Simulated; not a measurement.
# CH3AlN: results and run times by method

CH3AlN has 6 atoms, and is taken here as neutral and with spin multiplicity 2. A run at the CCSD(T)/def2-TZVPP level (146 basis functions) needed 33 s, on 2 threads of an Arm Neoverse V2. Every run below took under a minute.

Neighbour distances: Al–N 1.84 Å, C–N 1.36 Å, N–H 1.02 Å, C–H 1.08 Å. Single points, run with an electronic-structure code. Settings: def2-TZVPP (146 functions); unrestricted. Each one ran with 2 threads of an Arm Neoverse V2.
- PBE-D4: 2.9 s; energy −336.83780 hartree
- r²SCAN-D4: 6.0 s; energy −337.00403 hartree
- B3LYP-D4: 2.4 s; energy −337.12254 hartree
- PBE0-D4: 2.7 s; energy −336.86256 hartree
- ωB97M-V: 7.5 s; energy −337.03029 hartree
- CCSD(T) (7 frozen orbitals): 33 s; energy −336.45175 hartree, correlation energy −0.46345 hartree

No ratio to PBE-D4 is drawn for the higher levels, because of different settings or searches for a lower state.

The CCSD(T) run was launched with `dft run in.yaml --threads 2 --pin off --events-out ev --progress --plain --max-ram 4352MiB`.

Each time is the wall time of a single run on a host shared with other jobs, which makes it rough. The program was a development build of December 2026, and later builds may differ in speed. Unless noted, its times include a search for a lower state from other starts. Results belong to these settings; their convergence is not shown here.
